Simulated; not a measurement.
# CH3F3OSW at 11 levels of theory: results, times and hardware

CH3F3OSW (SMILES C[O][W]([F])([F])([F])=[S]) has 10 atoms, and is taken here as neutral and with spin multiplicity 1. A run at the CCSD(T)/def2-SVP level (135 basis functions) needed 49 s, on 4 threads of an Arm Neoverse V1. Every run below took under a minute.

Neighbour distances include: W–S 2.11 Å, W–F 1.86 to 1.87 Å, W–O 1.84 Å, C–O 1.40 Å. Single points, run with an electronic-structure code. Settings: core potential. Each one ran with 4 threads of an Arm Neoverse V1.

| Method | Basis | Energy (hartree) | Correlation energy (hartree) | HOMO–LUMO gap (eV) | Dipole (D) | Wall time | Notes |
| --- | --- | --- | --- | --- | --- | --- | --- |
| LDA | def2-TZVPP (295 functions) | −876.15901 | – | 3.27 | – | 2.4 s |  |
| BLYP-D4 | def2-TZVPP (295 functions) | −880.38138 | – | 3.30 | – | 4.0 s |  |
| B97M-V | def2-TZVPP (295 functions) | −880.18242 | – | 3.76 | – | 20 s |  |
| r²SCAN-D4 | def2-TZVPP (295 functions) | −880.25401 | – | 3.69 | 3.67 | 11 s | also forces |
| HSE06-D4 | def2-TZVPP (295 functions) | −879.81804 | – | 4.61 | – | 7.5 s |  |
| LC-ωPBE | def2-TZVPP (295 functions) | −880.05858 | – | 10.26 | – | 5.5 s |  |
| PBE0-D4 | def2-TZVPP (295 functions) | −879.84362 | – | 5.39 | – | 7.0 s |  |
| PBE-QIDH | def2-TZVPP (295 functions) | −879.59829 | – | – | – | 14 s | 10 frozen orbitals |
| MP2 | def2-TZVPP (295 functions) | −878.95781 | −1.84768 | – | – | 8.5 s | 10 frozen orbitals |
| RPA@PBE | def2-TZVPP (295 functions) | −879.71179 | −2.73173 | – | – | 15 s | 10 frozen orbitals |
| CCSD(T) | def2-SVP (135 functions) | −877.85108 | −1.43432 | – | – | 49 s | 10 frozen orbitals |

With matching settings and hardware, PBE-QIDH/def2-TZVPP took about 5.6 times as long as LDA/def2-TZVPP, MP2/def2-TZVPP about 3.5 times and RPA@PBE/def2-TZVPP about 6.0 times. No ratio to LDA/def2-TZVPP is drawn for r²SCAN-D4/def2-TZVPP or CCSD(T)/def2-SVP, since the runs differ in settings.

The CCSD(T)/def2-SVP run was launched with `dft run in.yaml --threads 4 --pin off --events-out ev --progress --plain --max-ram 11315MiB`.

Each time is the wall time of a single run on a host shared with other jobs, which makes it rough. The program was a development build of December 2026, and later builds may differ in speed. Unless noted, its times include a search for a lower state from other starts. The results hold for the settings shown, and need not be converged.
